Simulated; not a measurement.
# How long does CCSD(T) take for CH4AlSi?

CH4AlSi has 7 atoms, and is taken here with a charge of −1 and with spin multiplicity 1. A run at the CCSD(T)/def2-TZVPPD level (201 basis functions) took 35 s, on 2 threads of an Arm Neoverse V1. Every run below took under a minute.

Neighbour distances include: Al–Si 2.38 Å, Si–C 1.80 Å, Al–C 2.22 Å, Al–H 1.62 to 1.63 Å. Single points, computed with an electronic-structure code. Settings: def2-TZVPPD (201 functions). Each one ran with 2 threads of an Arm Neoverse V1.

| Method | Energy (hartree) | Correlation energy (hartree) | HOMO–LUMO gap (eV) | Wall time | Notes |
| --- | --- | --- | --- | --- | --- |
| PBE-D4 | −572.09658 | – | – | 2.2 s |  |
| r²SCAN-D4 | −572.35163 | – | – | 4.9 s |  |
| B3LYP-D4 | −572.48894 | – | – | 3.9 s |  |
| PBE0-D4 | −572.14771 | – | 3.31 | 3.3 s |  |
| ωB97M-V | −572.36484 | – | – | 12 s |  |
| CCSD(T) | −571.45661 | −0.44969 | – | 35 s | 11 frozen orbitals |

At the same numerical settings on the same kind of machine, r²SCAN-D4 took about 2.2 times as long as PBE-D4, ωB97M-V about 5.4 times and CCSD(T) about 16 times.

The CCSD(T) run was launched with `dft run in.yaml --threads 2 --pin off --events-out ev --progress --plain --max-ram 4352MiB`.

Each time is the wall time of a single run on a shared host, where other jobs can slow it. The times of the program are those of a development build of December 2026. Unless noted, its times include a search for a lower state from other starts. Results belong to these settings; their convergence is not shown here.
